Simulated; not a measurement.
# C2H8BNSi2: results and run times by method

C2H8BNSi2 has 14 atoms, and is taken here as neutral and with spin multiplicity 1. A run at the CCSD(T)/def2-SVP level (132 basis functions) needed 45 s, on 2 threads of an AMD EPYC (Zen 3).

Neighbour distances include: Si–Si 2.59 Å, Si–N 1.72 to 1.76 Å, Si–C 1.84 Å, B–Si 2.05 to 2.19 Å. Single points, run with an electronic-structure code. Hardware for each run: 2 threads of an AMD EPYC (Zen 3).
- MP2 (def2-TZVPP, 320 functions; 14 frozen orbitals): 29 s; energy −738.30856 hartree, correlation energy −0.88825 hartree
- CCSD(T) (def2-SVP, 132 functions; 14 frozen orbitals): 45 s; energy −737.84108 hartree, correlation energy −0.81614 hartree

No ratio is drawn from the two times, since the runs differ in settings.

The CCSD(T)/def2-SVP run was launched with `dft run input.yaml --threads 2 --pin off --max-ram 5220MiB --events-out events.jsonl --progress --plain --runs-dir runs`.

Each time is the wall time of a single run on a host shared with other jobs, which makes it rough. The program was a development build of December 2026, and later builds may differ in speed. Unless noted, its times include a search for a lower state from other starts. Results belong to these settings; their convergence is not shown here.
